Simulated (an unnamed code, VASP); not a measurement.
# What PBE and HSE06 cost for Si48H16Cl2

The system is a slab of composition Si48H16Cl2. A run at the HSE06-D3(BJ) level (66 atoms, 1×1×1 k mesh) finished in 5.2 s in the unnamed code, on one NVIDIA H100 GPU and 4 threads of an AMD EPYC 7R13 (Zen 3).

Cell: 66 atoms, edges of 10.862, 10.862 and 23.428 Å, angles of 90°. Single points, computed with the unnamed code. Settings: a 1×1×1 k mesh; no spin polarisation. Each run used one NVIDIA H100 GPU and 4 threads of an AMD EPYC 7R13 (Zen 3).

| Method | Basis | Gap (eV) | Largest force (eV/Å) | Wall time | Notes |
| --- | --- | --- | --- | --- | --- |
| LDA | PAW, 420 eV | 0.43 | 0.353 | 1.7 s | also forces |
| PBE | PAW, 420 eV | 0.49 | 0.376 | 2.4 s | also forces |
| r²SCAN | PAW, 500 eV | 0.63 | 0.482 | 3.3 s | also forces |
| HSE06-D3(BJ) | PAW, 420 eV | 1.00 | – | 5.2 s |  |

No ratio to PBE is drawn for r²SCAN or HSE06-D3(BJ), since the runs differ in settings. From PBE to HSE06-D3(BJ) the gap goes from 0.49 to 1.00 eV.

The cell is the same as above. Single points with forces and stress, run with VASP 6.6.1. Settings: a 1×1×1 k mesh; no spin polarisation.

| Method | Basis | Gap (eV) | Largest force (eV/Å) | Hardware | Notes |
| --- | --- | --- | --- | --- | --- |
| PBE | PAW (Cl, H, Si), 400 eV | – | 0.379 | 1 MPI rank, AMD EPYC (Zen 5) | also fields on a grid |
| r²SCAN | PAW (Cl, H, Si), 440 eV | 0.64 | 0.499 | 1 MPI rank, AMD EPYC (Zen 5) | also fields on a grid |
| HSE06-D3(BJ) | PAW (Cl, H, Si), 400 eV | 1.02 | 0.577 | 1 × NVIDIA H100 + 4 MPI ranks, AMD EPYC 7R13 (Zen 3) | PRECFOCK = Fast |

Each step of the HSE06-D3(BJ) (VASP) run was launched with `mpirun -np 4 vasp_gam > vasp.out`.

Times are wall-clock times, each measured once on a host shared with other jobs, which makes it rough. Other jobs may have used the GPU too. The unnamed code was a development build of December 2026, and later builds may differ in speed. Gaps lie between the cell's highest filled and lowest empty level on the k mesh. Results belong to these settings; their convergence is not shown here.
